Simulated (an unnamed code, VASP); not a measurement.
# AuSnP at 2 levels of theory: results, times and hardware

The system is a crystal of composition AuSnP. A relaxation of cell and atoms at the r²SCAN+rVV10 level (6 atoms, 6×6×4 k mesh) finished in 2.1 min in the unnamed code, on 2 threads of an Arm Neoverse V2.

Starting cell: 6 atoms, space group P6_3mc, edges of 4.019, 4.019 and 8.965 Å, angles of 90°, 90° and 120°, 20.90 Å³ per atom. Relaxation of cell and atoms, computed with the unnamed code. Settings: plane waves to 500 eV with PAW; a 6×6×4 k mesh; no spin polarisation. r²SCAN+rVV10 took 2.1 min on 2 threads of an Arm Neoverse V2. Result: relaxed volume 20.56 Å³/atom, no gap.

The cell is the same as at the start above. Single point with forces and stress, computed with VASP 6.6.1. Settings: plane waves to 500 eV with PAW (Au, P, Sn_d); a 6×6×2 k mesh; no spin polarisation; PBEsol. Result: no gap, pressure −0.1 GPa, largest force 0.008 eV/Å.

The r²SCAN+rVV10 run was launched with `dft run input.yaml --threads 2 --pin off --max-ram 2211MiB --backend cpu --events-out ev --progress --plain --runs-dir out`.

Times are wall-clock times, each measured once on a host shared with other jobs, which makes it rough. The times of the unnamed code are those of a development build of December 2026. Results belong to these settings; their convergence is not shown here.
